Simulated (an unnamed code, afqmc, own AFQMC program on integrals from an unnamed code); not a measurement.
# BSiH3: results and run times by method

BSiH3 has 5 atoms, and is taken here as neutral and with spin multiplicity 3, which need not be its ground state. A run at the CCSDT(Q)/cc-pVTZ level (106 basis functions) took 14 s in the unnamed code, on one NVIDIA H100 GPU and 2 threads of an AMD EPYC 7R13 (Zen 3).

Neighbour distances: Si–H 1.44 Å, B–H 1.19 Å. No bond of normal length joins BH2 and SiH, which come within 1.52 Å. The geometry need not be a minimum. Single points, run with the unnamed code.

| Method | Basis | Energy (hartree) | Correlation energy (hartree) | Wall time | Hardware | Notes |
| --- | --- | --- | --- | --- | --- | --- |
| BLYP | cc-pVTZ (106 functions) | −315.95401 | – | 3.3 s | 1 × NVIDIA H100 + 2 threads, AMD EPYC 7R13 (Zen 3) | unrestricted |
| PBE | cc-pVTZ (106 functions) | −315.76793 | – | 3.1 s | 1 × NVIDIA H100 + 2 threads, AMD EPYC 7R13 (Zen 3) | unrestricted |
| B97M-V | cc-pVTZ (106 functions) | −315.90080 | – | 5.5 s | 1 × NVIDIA H100 + 2 threads, AMD EPYC 7R13 (Zen 3) | unrestricted |
| r²SCAN | cc-pVTZ (106 functions) | −315.91551 | – | 3.7 s | 1 × NVIDIA H100 + 2 threads, AMD EPYC 7R13 (Zen 3) | unrestricted |
| HF | cc-pVTZ (106 functions) | −315.19893 | – | 4.9 s | 1 thread, AMD EPYC 7R13 (Zen 3) | unrestricted |
| B3LYP | cc-pVTZ (106 functions) | −315.99384 | – | 2.0 s | 1 × NVIDIA H100 + 2 threads, AMD EPYC 7R13 (Zen 3) | unrestricted |
| PBE0 | cc-pVTZ (106 functions) | −315.79665 | – | 1.9 s | 1 × NVIDIA H100 + 2 threads, AMD EPYC 7R13 (Zen 3) | unrestricted |
| ωB97M-V | cc-pVTZ (106 functions) | −315.90621 | – | 2.6 s | 1 × NVIDIA H100 + 2 threads, AMD EPYC 7R13 (Zen 3) | unrestricted |
| B2PLYP | cc-pVTZ (106 functions) | −315.80675 | – | 2.1 s | 1 × NVIDIA H100 + 2 threads, AMD EPYC 7R13 (Zen 3) | 6 frozen orbitals; unrestricted |
| MP2 | cc-pVDZ (47 functions) | −315.33395 | −0.15282 | 0.60 s | 1 thread, AMD EPYC 9R45 (Zen 5) | 6 frozen orbitals; unrestricted; also forces |
| RPA@PBE | cc-pVTZ (106 functions) | −315.59291 | −0.42800 | 3.6 s | 1 × NVIDIA H100 + 2 threads, AMD EPYC 7R13 (Zen 3) | 6 frozen orbitals; unrestricted |
| MRCISD+Q(4,4) | cc-pVDZ (47 functions) | −315.38396 | – | 1.5 s | 1 thread, AMD EPYC 9R45 (Zen 5) | frozen core; restricted open-shell |
| CCSD(T) | cc-pVTZ (106 functions) | −315.43613 | −0.23719 | 4.5 s | 1 × NVIDIA H100 + 2 threads, AMD EPYC 7R13 (Zen 3) | 6 frozen orbitals; unrestricted |
| CCSD(T) | def2-QZVPP (217 functions) | −315.45121 | −0.24653 | 17 s | 1 × NVIDIA H100 + 1 thread, AMD EPYC 7R13 (Zen 3) | 6 frozen orbitals; unrestricted |
| CCSDT(Q) | cc-pVTZ (106 functions) | −315.43908 | −0.24014 | 14 s | 1 × NVIDIA H100 + 2 threads, AMD EPYC 7R13 (Zen 3) | 6 frozen orbitals; unrestricted |

No ratio to PBE/cc-pVTZ is drawn for the higher levels, because of different hardware or settings or searches for a lower state. CCSDT(Q)/cc-pVTZ lies 2.95 millihartree below CCSD(T)/cc-pVTZ. The T1 diagnostic reaches 0.059, so coupled cluster is less dependable here than usual.

The geometry is the same as above. Single point, run with afqmc (an in-house AFQMC program). Settings: cc-pVTZ (106 functions); unrestricted; 10 correlated electrons; integrals made beforehand. AFQMC/CISD (phaseless, with the CISD trial state; statistical error 0.19 millihartree) result: energy −315.43730 hartree.

The CCSDT(Q)/cc-pVTZ run was launched with `dft run in.yaml --threads 2 --pin off --events-out ev --progress --plain --max-ram 16896MiB --backend cuda --devices 0, --max-vram 18GiB`.

Each time is the wall time of a single run on a shared host, where other jobs can slow it. Other jobs may have used the GPU too. The unnamed code was a development build of December 2026, and later builds may differ in speed. Unless noted, its times include a search for a lower state from other starts. The results hold for the settings shown, and need not be converged.
